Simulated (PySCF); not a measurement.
# The cost of calculations on C3H5F3S2

C3H5F3S2 (SMILES CSCSC(F)(F)F) has 13 atoms, and is taken here as neutral and with spin multiplicity 1. An NMR calculation at the PBE0/pcSseg-1 level (175 basis functions) took 43 s in PySCF, on 1 thread of an Arm Neoverse N1. Every run below took under five minutes.

Neighbour distances: C–S 1.80 to 1.84 Å, C–F 1.33 Å, C–H 1.08 to 1.09 Å. NMR calculations, computed with PySCF 2.14.0 (with in-house routines). Settings: density fitting. Each one ran with 1 thread of an Arm Neoverse N1.
- LC-ωPBE (Sadlej pVTZ, 253 functions): 2.5 min; mean C shielding 131.5 ppm, mean H shielding 29.17 ppm, HOMO–LUMO gap 10.30 eV
- PBE0 (pcSseg-1, 175 functions; also field gradients and fields on a grid): 43 s; mean C shielding 116.4 ppm, mean H shielding 28.73 ppm, HOMO–LUMO gap 6.62 eV

No ratio is drawn from the two times, since the runs differ in settings.

Times are wall-clock times, each measured once on a shared host, where other jobs can slow it. The results hold for the settings shown, and need not be converged.
